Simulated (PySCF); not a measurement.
# The cost of calculations on AlSiH3OCl2

The system is AlSiH3OCl2 in a periodic box. A run at the G₀W₀@PBE0 level (8 atoms, 1×1×1 k mesh) took 29 s in PySCF, on 2 threads of an Intel Xeon at 2.7 GHz, building on an earlier run. Every run below took under a minute.

Cell: 8 atoms, edges of 12.000, 14.000 and 15.000 Å, angles of 90°. Single points, computed with PySCF 2.14.0. Settings: Gaussian basis def2-svp (all-electron); a 1×1×1 k mesh; no spin polarisation; integrals read from an earlier run. Hardware for each run: 2 threads of an Intel Xeon at 2.7 GHz.

| Method | Gap (eV) | Correlation energy (eV/atom) | Wall time | Notes |
| --- | --- | --- | --- | --- |
| RPA@PBE | – | −3.288 | 45 s | 21 frozen bands; time includes a second solve with a finite-size correction |
| G₀W₀@PBE0 | 12.06 | – | 29 s | 21 frozen bands |

No cost ratio is given, because of a start from an earlier run. The 12.06 eV of G₀W₀@PBE0 is a quasiparticle gap; its starting point has 8.03 eV.

The G₀W₀@PBE0 run was launched with `OMP_NUM_THREADS=2 python -u run.py > log`.

Times are wall-clock times, each measured once on a host shared with other jobs, which makes it rough. Gaps lie between the cell's highest filled and lowest empty level on the k mesh. Results belong to these settings; their convergence is not shown here.
